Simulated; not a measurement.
# How long does r²SCAN take for C4H7AlO?

C4H7AlO has 13 atoms, and is taken here as neutral and with spin multiplicity 1. A run at the r²SCAN-D4/def2-SVP level (123 basis functions) finished in 2.7 s, on 2 threads of an Arm Neoverse V2.

Neighbour distances include: Al–O 1.84 Å, Al–C 2.00 to 2.01 Å, C–O 1.51 Å, C–C 1.20 to 1.44 Å. Single points, computed with an electronic-structure code. Hardware for each run: 2 threads of an Arm Neoverse V2.

| Method | Basis | Energy (hartree) | HOMO–LUMO gap (eV) | Wall time | Notes |
| --- | --- | --- | --- | --- | --- |
| r²SCAN-D4 | def2-SVP (123 functions) | −473.77975 | 5.49 | 2.7 s | no search from other starts |
| HF | STO-3G (41 functions) | −466.46059 | – | 0.20 s |  |

No ratio is drawn from the two times, since the runs differ in settings.

The r²SCAN-D4/def2-SVP run was launched with `dft run input.yaml --threads 2 --pin off --max-ram 5220MiB --events-out events.jsonl --progress --plain --runs-dir runs`.

Times are wall-clock times, each measured once on a shared host, where other jobs can slow it. The program was a development build of December 2026, and later builds may differ in speed. Unless noted, its times include a search for a lower state from other starts. Results belong to these settings; their convergence is not shown here.
